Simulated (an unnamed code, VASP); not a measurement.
What HSE06 cost for ThP

The system is a crystal of composition ThP. A run at the HSE06 level (4 atoms, 6×6×2 k mesh) took 1.8 h in VASP, with 1 MPI rank on an AMD EPYC (Zen 5).

Cell: 4 atoms, space group P6_3/mmc, edges of 4.762, 4.762 and 11.092 Å, angles of 90°, 90° and 120°, 54.47 Å³ per atom. Single points with forces and stress, run with VASP 6.6.1. Settings: no spin polarisation.

Method  Basis                k mesh  Gap (eV)  Pressure (GPa)  Wall time  Hardware                      Notes
r²SCAN  PAW (P, Th), 800 eV  8×8×4   none      −2.2            25 min     1 MPI rank, Intel Xeon
HSE06   PAW (P, Th), 400 eV  6×6×2   none      −2.4            1.8 h      1 MPI rank, AMD EPYC (Zen 5)  also fields on a grid

No cost ratio is given, since the runs differ in hardware and settings. The times of r²SCAN and HSE06 include a first step with PBE, which took 7.1 min and 45 s.

Another cell: 4 atoms, space group P6_3/mmc, edges of 4.054, 4.054 and 7.031 Å, angles of 90°, 90° and 120°, 25.02 Å³ per atom. Single points with forces, stress and populations, run with the unnamed code. Settings: a 10×10×6 k mesh; no spin polarisation. Hardware for each run: 2 threads of an Arm Neoverse V1.

Method  Basis        Gap (eV)  Pressure (GPa)  Notes
LDA     PAW, 420 eV  none      −4.9
r²SCAN  PAW, 500 eV  none      0.8             also fields on a grid

Each step of the HSE06 run was launched with:
    mpirun -np 1 vasp_std > vasp.out

Each time is the wall time of a single run on a shared host, where other jobs can slow it. The unnamed code was a development build of December 2026. Results belong to these settings; their convergence is not shown here.
